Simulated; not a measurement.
# The cost of calculations on N3H3

N3H3 (SMILES N.N#N) has 6 atoms, and is taken here as neutral and with spin multiplicity 1. A run at the CCSD(T)/def2-TZVPPD level (162 basis functions) finished in 16 s, on 2 threads of an Intel Xeon Platinum 8375C (Ice Lake). Every run below took under a minute.

Neighbour distances: N–N 1.09 Å, N–H 1.01 Å. No bond of normal length joins NH3 and N2, which come within 2.88 Å. Single points, computed with an electronic-structure code. Each one ran with 2 threads of an Intel Xeon Platinum 8375C (Ice Lake).

| Method | Basis | Energy (hartree) | Correlation energy (hartree) | HOMO–LUMO gap (eV) | Wall time | Notes |
| --- | --- | --- | --- | --- | --- | --- |
| PBE-D4 | def2-TZVPPD (162 functions) | −165.96707 | – | – | 1.1 s |  |
| revPBE-D4 | def2-TZVPPD (162 functions) | −166.12239 | – | – | 1.1 s |  |
| B97M-V | def2-TZVPPD (162 functions) | −166.12884 | – | – | 2.8 s |  |
| r²SCAN-D4 | def2-TZVPPD (162 functions) | −166.06362 | – | – | 1.6 s |  |
| HF | STO-3G (18 functions) | −162.94817 | – | – | 0.10 s |  |
| B3LYP-D4 | def2-TZVPPD (162 functions) | −166.16640 | – | – | 1.5 s |  |
| HSE06-D4 | def2-TZVPPD (162 functions) | −165.95752 | – | – | 1.5 s |  |
| PBE0-D4 | def2-TZVPPD (162 functions) | −165.96595 | – | 7.45 | 1.3 s |  |
| B2PLYP | def2-TZVPPD (162 functions) | −166.04298 | – | – | 2.5 s | 3 frozen orbitals |
| MP2 | def2-QZVPPD (288 functions) | −165.86770 | −0.64922 | – | 7.5 s | 3 frozen orbitals |
| CCSD(T) | def2-TZVPPD (162 functions) | −165.85846 | −0.64679 | – | 16 s | 3 frozen orbitals |

At the same numerical settings on the same kind of machine, PBE0-D4/def2-TZVPPD took about 1.2 times as long as PBE-D4/def2-TZVPPD, B2PLYP/def2-TZVPPD about 2.2 times and CCSD(T)/def2-TZVPPD about 14 times. No ratio to PBE-D4/def2-TZVPPD is drawn for MP2/def2-QZVPPD, since the runs differ in settings.

The CCSD(T)/def2-TZVPPD run was launched with `dft run in.yaml --threads 2 --pin off --events-out ev --progress --plain --max-ram 5222MiB`.

Each time is the wall time of a single run on a host shared with other jobs, which makes it rough. The times of the program are those of a development build of December 2026. Unless noted, its times include a search for a lower state from other starts. The results hold for the settings shown, and need not be converged.
